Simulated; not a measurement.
# CH6OSSi: results and run times by method

CH6OSSi (SMILES CS.O=[SiH2]) has 10 atoms, and is taken here as neutral and with spin multiplicity 1. A run at the r²SCAN-D4/def2-SVP level (94 basis functions) finished in 0.79 s, on 2 threads of an Intel Xeon 6975P-C (Granite Rapids). Every run below took under ten seconds.

Neighbour distances include: C–S 1.82 Å, Si–O 1.51 Å, S–H 1.33 Å, Si–H 1.45 Å. No bond of normal length joins CH4S and SiH2O, which come within 2.04 Å. Single points, computed with an electronic-structure code. Hardware for each run: 2 threads of an Intel Xeon 6975P-C (Granite Rapids).
- r²SCAN-D4 (def2-SVP, 94 functions; no search from other starts): 0.79 s; energy −804.16769 hartree
- HF (STO-3G, 34 functions): 0.12 s; energy −793.40648 hartree

No ratio is drawn from the two times, since the runs differ in settings.

The r²SCAN-D4/def2-SVP run was launched with `dft run input.yaml --threads 2 --pin off --max-ram 4350MiB --events-out events.jsonl --progress --plain --runs-dir runs`.

Times are wall-clock times, each measured once on a host shared with other jobs, which makes it rough. The times of the program are those of a development build of December 2026. Unless noted, its times include a search for a lower state from other starts. Results belong to these settings; their convergence is not shown here.
